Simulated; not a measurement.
# Timings for COSSn: r²SCAN, CCSD(T) and more

COSSn (SMILES O=[C]1[S+]=[Sn-]1) has 4 atoms, and is taken here as neutral and with spin multiplicity 1. A run at the CCSD(T)/def2-TZVPP level (154 basis functions) took 38 s, on 1 thread of an Arm Neoverse V1.

Neighbour distances: Sn–S 2.48 Å, Sn–C 2.22 Å, C–S 1.83 Å, C–O 1.18 Å. Single points, run with an electronic-structure code. Settings: core potential. Hardware for each run: 1 thread of an Arm Neoverse V1.

| Method | Basis | Energy (hartree) | Correlation energy (hartree) | HOMO–LUMO gap (eV) | Dipole (D) | Wall time | Notes |
| --- | --- | --- | --- | --- | --- | --- | --- |
| PBE0 | def2-TZVPD (179 functions) | −725.63375 | – | 2.73 | 4.30 | 10 s | also forces |
| CCSD(T) | def2-TZVPP (154 functions) | −724.55906 | −0.89892 | – | – | 38 s | 11 frozen orbitals |

No cost ratio is given, since the runs differ in settings.

Another geometry was used too. Neighbour distances: Sn–S 2.42 Å, Sn–C 2.17 Å, C–S 1.85 Å, C–O 1.18 Å. Single point, computed with an electronic-structure code. Settings: def2-SVP (72 functions); no search from other starts; core potential. r²SCAN-D4 took 2.1 s on 1 thread of an Arm Neoverse V1. Result: energy −725.60819 hartree.

The CCSD(T)/def2-TZVPP run was launched with `dft run input.yaml --threads 1 --pin off --max-ram 2610MiB --events-out events.jsonl --progress --plain --runs-dir runs`.

Each time is the wall time of a single run on a host shared with other jobs, which makes it rough. The program was a development build of December 2026, and later builds may differ in speed. Unless noted, its times include a search for a lower state from other starts. Results belong to these settings; their convergence is not shown here.
